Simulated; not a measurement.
# GeSi3O8: results and run times by method

The system is a periodic cell of composition GeSi3O8. A run at the r²SCAN level (72 atoms, 1×1×1 shifted k mesh) finished in 4.3 s, on one NVIDIA GB300 GPU and 8 threads of an Arm Neoverse V2. Every run below took under a minute.

Cell: 72 atoms, space group P1, edges of 8.509, 8.503 and 8.194 Å, angles of 90°, 8.23 Å³ per atom. Single point with forces, populations and analysis of states, computed with an electronic-structure code. Settings: plane waves to 500 eV with PAW; a 1×1×1 shifted k mesh; no spin polarisation; symmetry off. r²SCAN took 4.3 s on one NVIDIA GB300 GPU and 8 threads of an Arm Neoverse V2. Result: gap 5.59 eV, largest force 0.119 eV/Å.

Starting cell: 72 atoms, space group P1, edges of 8.505, 8.505 and 8.190 Å, angles of 90°, 8.23 Å³ per atom. Relaxation of the atoms and part of the cell, computed with an electronic-structure code. Further output: populations. Settings: plane waves to 420 eV with PAW; a 1×1×1 shifted k mesh; no spin polarisation; symmetry off. PBEsol took 10 s on one NVIDIA GB300 GPU and 8 threads of an Arm Neoverse V2. Result: relaxed volume 8.23 Å³/atom, gap 4.74 eV.

The r²SCAN run was launched with `dft run in.yaml --threads 8 --pin off --max-ram 118750MiB --runs-dir r --events-out ev --progress --plain --backend cuda --devices 0,`.

Times are wall-clock times, each measured once on a host shared with other jobs, which makes it rough. Other jobs may have used the GPU too. The times of the program are those of a development build of December 2026. Gaps are read on the k mesh, which can miss the band edges. The 1×1×1 mesh is coarse, and a denser one would cost more. The results hold for the settings shown, and need not be converged.
